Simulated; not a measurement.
What PBE and CCSDT(Q) cost for CHAlP

CHAlP has 4 atoms, and is taken here with a charge of +1 and with spin multiplicity 5, which need not be its ground state. A run at the CCSDT(Q)/cc-pVDZ level (55 basis functions) took 2.2 min, on 1 thread of an Arm Neoverse V2.

Neighbour distances: C–P 1.69 Å, Al–C 1.89 Å, Al–H 1.59 Å. Single points, computed with an electronic-structure code. Settings: cc-pVDZ (55 functions). Each run used 1 thread of an Arm Neoverse V2.

Method    Energy (hartree)  Correlation energy (hartree)  Wall time  Notes
PBE       −621.60838        –                             4.5 s      unrestricted
revPBE    −621.83549        –                             4.0 s      unrestricted
r²SCAN    −621.88098        –                             7.0 s      unrestricted
HF        −620.66584        –                             2.1 s      unrestricted
B3LYP     −621.99096        –                             3.0 s      unrestricted
PBE0      −621.66346        –                             3.1 s      unrestricted
ωB97M-V   −621.89672        –                             14 s       unrestricted
B2PLYP    −621.66054        –                             6.5 s      11 frozen orbitals; unrestricted
MP2       −620.85812        −0.20434                      2.8 s      11 frozen orbitals; restricted open-shell
RPA@PBE   −621.04585        −0.41156                      7.0 s      11 frozen orbitals; unrestricted
CCSD(T)   −620.91010        −0.24426                      9.0 s      11 frozen orbitals; unrestricted
BCCD(T)   −620.91022        −0.24438                      9.5 s      11 frozen orbitals; unrestricted
CCSDT(Q)  −620.91299        −0.24714                      2.2 min    11 frozen orbitals; unrestricted

No ratio to PBE is drawn for the higher levels, because of different settings or searches for a lower state. CCSDT(Q) lies 2.89 millihartree below CCSD(T).

The CCSDT(Q) run was launched with:
    dft run in.yaml --threads 1 --pin off --events-out ev --progress --plain --max-ram 2393MiB

Times are wall-clock times, each measured once on a host shared with other jobs, which makes it rough. The times of the program are those of a development build of December 2026. Unless noted, its times include a search for a lower state from other starts. The results hold for the settings shown, and need not be converged.
